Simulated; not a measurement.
# Timings for Nb3Sn2S2: PBE and r²SCAN

The system is a crystal of composition Nb3Sn2S2. A run at the r²SCAN level (7 atoms, 10×10×10 k mesh) finished in 2.8 min, on 1 thread of an AMD EPYC 7R43 (Zen 3).

Cell: 7 atoms, space group Cmmm, edges of 13.223, 13.223 and 3.315 Å, angles of 90°, 90° and 165.4°, 20.90 Å³ per atom. Single points with forces and stress, computed with an electronic-structure code. Settings: a 10×10×10 k mesh; no spin polarisation. Each one ran with 1 thread of an AMD EPYC 7R43 (Zen 3).

| Method | Basis | Gap (eV) | Pressure (GPa) | Largest force (eV/Å) | Wall time | Notes |
| --- | --- | --- | --- | --- | --- | --- |
| PBE | PAW, 420 eV | none | 0.0 | 0.004 | 5.6 min | also bands on a path, DOS, Bader charges and populations |
| r²SCAN | PAW, 500 eV | none | −0.8 | 0.222 | 2.8 min |  |

No cost ratio is given, since the runs differ in settings.

The r²SCAN run was launched with `dft run input.yaml --threads 1 --pin off --max-ram 2560MiB --backend cpu --events-out ev --progress --plain --runs-dir out`.

Times are wall-clock times, each measured once on a shared host, where other jobs can slow it. The program was a development build of December 2026, and later builds may differ in speed. Results belong to these settings; their convergence is not shown here.
